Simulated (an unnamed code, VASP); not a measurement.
# CsAg3Cl4: results and run times by method

The system is a crystal of composition CsAg3Cl4. A relaxation of cell and atoms at the r²SCAN+rVV10 level (8 atoms, 6×6×6 k mesh) needed 1.9 h in VASP, with 1 MPI rank on an Intel Xeon (Emerald Rapids).

Starting cell: 8 atoms, space group I4/mmm, edges of 6.958 Å, angles of 126.9°, 126.9° and 78.4°, 26.07 Å³ per atom. Relaxation of cell and atoms, run with VASP 6.6.1. Settings: plane waves to 550 eV with PAW (Ag, Cl, Cs_sv); a 6×6×6 k mesh; no spin polarisation. r²SCAN+rVV10 took 1.9 h with 1 MPI rank on an Intel Xeon (Emerald Rapids). Result: relaxed volume 26.51 Å³/atom, gap 1.16 eV.

The time of r²SCAN+rVV10 includes a first relaxation with PBE, which took 23 min.

Starting cell: 8 atoms, space group P1, edges of 6.826, 6.823 and 6.827 Å, angles of 126.6°, 126.5° and 79.4°, 24.74 Å³ per atom. Relaxation of cell and atoms, computed with the unnamed code. Settings: plane waves to 420 eV with PAW; a 4×4×4 k mesh; no spin polarisation; PBEsol. Result: relaxed volume 28.28 Å³/atom, gap 1.96 eV.

Each step of the r²SCAN+rVV10 run was launched with `mpirun -np 1 vasp_std > vasp.out`.

Each time is the wall time of a single run on a shared host, where other jobs can slow it. The unnamed code was a development build of December 2026. Gaps are read on the k mesh, which can miss the band edges. Results belong to these settings; their convergence is not shown here.
